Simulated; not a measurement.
# CHBGa at 2 levels of theory: results, times and hardware

CHBGa (SMILES [BH-]1=[C][Ga+]1) has 4 atoms, and is taken here as neutral and with spin multiplicity 2. A run at the CCSD(T)/def2-TZVP level (116 basis functions) took 48 s, on 1 thread of an Arm Neoverse V2.

Neighbour distances: Ga–C 1.83 Å, Ga–B 2.46 Å, B–C 1.40 Å, B–H 1.19 Å. Single points, run with an electronic-structure code. Settings: unrestricted. Each run used 1 thread of an Arm Neoverse V2.
- PBE0 (def2-TZVPD, 137 functions; also forces): 7.8 s; energy −1987.96451 hartree, dipole 2.69 D
- CCSD(T) (def2-TZVP, 116 functions; 11 frozen orbitals): 48 s; energy −1986.75596 hartree, correlation energy −0.47534 hartree

No cost ratio is given, since the runs differ in settings.

The CCSD(T)/def2-TZVP run was launched with `dft run input.yaml --threads 1 --pin off --max-ram 2610MiB --events-out events.jsonl --progress --plain --runs-dir runs`.

Each time is the wall time of a single run on a shared host, where other jobs can slow it. The program was a development build of December 2026, and later builds may differ in speed. Unless noted, its times include a search for a lower state from other starts. Results belong to these settings; their convergence is not shown here.
